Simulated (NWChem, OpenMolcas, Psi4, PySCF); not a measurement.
How long does CCSD(T) take for C2H5Br?

C2H5Br has 8 atoms, and is taken here with a charge of +1 and with spin multiplicity 2. A run at the CCSD(T)/6-31G* level (70 basis functions) finished in 53 s in Psi4, on 1 thread of an AMD EPYC 9R14 (Zen 4).

Neighbour distances: C–Br 1.95 Å, C–C 1.51 Å, C–H 1.09 Å. Single points, computed with Psi4 1.11. Settings: 6-31G* (70 functions); unrestricted.

Method      Energy (hartree)  Correlation energy (hartree)  Wall time  Hardware                                               Notes
PBE         −2652.19512       –                             20 s       1 thread, AMD EPYC 9R45 (Zen 5)                        also forces
r²SCAN      −2652.61497       –                             47 s       1 thread, AMD EPYC 9R45 (Zen 5)                        also forces
HF          −2650.40325       –                             3.9 s      1 thread, AMD EPYC 9R45 (Zen 5)                        also forces
B3LYP       −2652.72223       –                             32 s       1 thread, Intel Xeon Platinum 8488C (Sapphire Rapids)  also forces
HSE06       −2652.28273       –                             57 s       1 thread, AMD EPYC 9R14 (Zen 4)
PBE0        −2652.29488       –                             30 s       1 thread, Intel Xeon Platinum 8488C (Sapphire Rapids)  also forces
DSD-PBEP86  −2651.62792       –                             13 s       1 thread, Intel Xeon 6975P-C (Granite Rapids)          11 frozen orbitals; density fitting for correlation
MP2         −2650.88875       −0.48550                      2.6 s      1 thread, AMD EPYC 9R45 (Zen 5)                        11 frozen orbitals
MP3         −2650.91126       −0.50801                      4.5 s      1 thread, Intel Xeon 6975P-C (Granite Rapids)          11 frozen orbitals
CCSD        −2650.92151       −0.51826                      19 s       1 thread, AMD EPYC 9R45 (Zen 5)                        11 frozen orbitals
CCSD(T)     −2650.93322       −0.52997                      53 s       1 thread, AMD EPYC 9R14 (Zen 4)                        11 frozen orbitals

No ratio to PBE is drawn for the higher levels, since the runs differ in hardware or settings. MP2 gives 92 % of the correlation energy of CCSD(T).

The geometry is the same as above. Single points, run with PySCF 2.14.0. Settings: unrestricted. Hardware for each run: 1 thread of an Arm Neoverse V1.

Method  Basis                       Energy (hartree)  Correlation energy (hartree)  Notes
PBE     6-31G* (70 functions)       −2652.19512       –
r²SCAN  6-31G* (70 functions)       −2652.61480       –
PBE0    6-31G* (70 functions)       −2652.29488       –
MP2     ma-def2-SVP (82 functions)  −2650.79505       −0.46260                      11 frozen orbitals

The geometry is the same as above. Single points, run with OpenMolcas 26.06. Settings: 6-31G* (70 functions). Hardware for each run: 1 thread of an Arm Neoverse V2.

Method   Energy (hartree)  Notes
PBE      −2652.19513       unrestricted
r²SCAN   −2652.61488       unrestricted
HF       −2650.40325       unrestricted
B3LYP    −2652.72223       unrestricted
CCSD(T)  −2650.93322       11 frozen orbitals; restricted open-shell

The geometry is the same as above. Single points, run with NWChem 7.3.0. Settings: 6-31G* (70 functions); unrestricted.

Method   Energy (hartree)  Correlation energy (hartree)  Hardware                                               Notes
r²SCAN   −2652.61480       –                             1 thread, AMD EPYC 9R45 (Zen 5)
B3LYP    −2652.72223       –                             1 thread, Intel Xeon Platinum 8488C (Sapphire Rapids)
B2PLYP   −2652.18990       –                             1 thread, Intel Xeon Platinum 8488C (Sapphire Rapids)  11 frozen orbitals
MP2      −2650.88875       −0.48550                      1 thread, Intel Xeon Platinum 8488C (Sapphire Rapids)  11 frozen orbitals
MP3      −2650.91126       −0.50801                      1 thread, Intel Xeon Platinum 8488C (Sapphire Rapids)  11 frozen orbitals
CCSD(T)  −2650.93322       −0.52997                      1 thread, Intel Xeon Platinum 8488C (Sapphire Rapids)  11 frozen orbitals

MP2 gives 92 % of the correlation energy of CCSD(T).

The CCSD(T)/6-31G* (Psi4) run was launched with:
    python run_ase.py

Times are wall-clock times, each measured once on a host shared with other jobs, which makes it rough. The results hold for the settings shown, and need not be converged.
